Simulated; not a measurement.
# What PBE and r²SCAN cost for Ta2Pb2O7

The system is a periodic cell of composition Ta2Pb2O7. A run at the r²SCAN level (22 atoms, 4×4×4 k mesh) took 55 s, on 1 thread of an Arm Neoverse V2. Every run below took under a minute.

Cell: 22 atoms, space group Fd-3m, edges of 7.657 Å, angles of 60°, 14.43 Å³ per atom. Single points with forces, stress, populations and field gradients, computed with an electronic-structure code. Settings: a 4×4×4 k mesh; no spin polarisation. Hardware for each run: 1 thread of an Arm Neoverse V2.
- PBE (plane waves to 420 eV with PAW): 30 s; gap 1.67 eV, pressure −0.8 GPa, largest force 0.029 eV/Å
- r²SCAN (plane waves to 500 eV with PAW): 55 s; gap 1.85 eV, pressure −5.3 GPa, largest force 0.133 eV/Å

No ratio is drawn from the two times, since the runs differ in settings.

The r²SCAN run was launched with `dft run input.yaml --threads 1 --pin off --max-ram 2560MiB --backend cpu --events-out ev --progress --plain --runs-dir out`.

Each time is the wall time of a single run on a shared host, where other jobs can slow it. The program was a development build of December 2026, and later builds may differ in speed. Gaps are read on the k mesh, which can miss the band edges. The results hold for the settings shown, and need not be converged.
